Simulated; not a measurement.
# The cost of calculations on InAlSiH4S

InAlSiH4S has 8 atoms, and is taken here as neutral and with spin multiplicity 1. A run at the CCSD(T)/def2-SVP level (100 basis functions) needed 6.3 s, on 2 threads of an Arm Neoverse V2.

Neighbour distances include: In–Si 3.03 Å, In–Al 3.02 Å, Si–S 2.08 Å, Al–S 2.33 Å. Single points, computed with an electronic-structure code. Settings: core potential. Each run used 2 threads of an Arm Neoverse V2.

| Method | Basis | Energy (hartree) | Correlation energy (hartree) | HOMO–LUMO gap (eV) | Dipole (D) | Wall time | Notes |
| --- | --- | --- | --- | --- | --- | --- | --- |
| PBE0 | def2-TZVPD (224 functions) | −1122.35602 | – | 3.45 | 2.82 | 12 s | also forces |
| MP2 | def2-TZVPP (232 functions) | −1120.65244 | −0.65860 | – | – | 7.2 s | 19 frozen orbitals |
| CCSD(T) | def2-SVP (100 functions) | −1120.10375 | −0.44101 | – | – | 6.3 s | 19 frozen orbitals |

No ratio to PBE0/def2-TZVPD is drawn for MP2/def2-TZVPP or CCSD(T)/def2-SVP, since the runs differ in settings.

The CCSD(T)/def2-SVP run was launched with `dft run input.yaml --threads 2 --pin off --max-ram 4350MiB --events-out events.jsonl --progress --plain --runs-dir runs`.

Times are wall-clock times, each measured once on a shared host, where other jobs can slow it. The program was a development build of December 2026, and later builds may differ in speed. Unless noted, its times include a search for a lower state from other starts. The results hold for the settings shown, and need not be converged.
